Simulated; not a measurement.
What r²SCAN and PBE0 cost for CHBrFSn

CHBrFSn (SMILES [F][Sn-]=[CH]Br) has 5 atoms, and is taken here with a charge of −1 and with spin multiplicity 3, which need not be its ground state. A run at the PBE0/def2-TZVPD level (199 basis functions) took 23 s, on 2 threads of an Intel Xeon Platinum 8375C (Ice Lake).

Neighbour distances: Sn–F 2.06 Å, Sn–C 2.05 Å, C–Br 1.94 Å, C–H 1.10 Å. Single point, run with an electronic-structure code. Settings: def2-TZVPD (199 functions); unrestricted; core potential. PBE0 took 23 s on 2 threads of an Intel Xeon Platinum 8375C (Ice Lake). Result: energy −2926.63841 hartree.

Another geometry was used too. Neighbour distances: Sn–F 2.16 Å, Sn–C 2.06 Å, C–Br 1.99 Å, C–H 1.09 Å. Single point, run with an electronic-structure code. Settings: def2-SVPD (124 functions); unrestricted; no search from other starts; core potential. r²SCAN-D4 took 5.4 s on 2 threads of an Intel Xeon Platinum 8375C (Ice Lake). Result: energy −2926.60462 hartree.

The highest filled level lies above zero in at least one run, where the extra charge is then held only by the finite basis.

The PBE0/def2-TZVPD run was launched with:
    dft run input.yaml --threads 2 --pin off --max-ram 4350MiB --events-out events.jsonl --progress --plain --runs-dir runs

Times are wall-clock times, each measured once on a shared host, where other jobs can slow it. The times of the program are those of a development build of December 2026. Unless noted, its times include a search for a lower state from other starts. The results hold for the settings shown, and need not be converged.
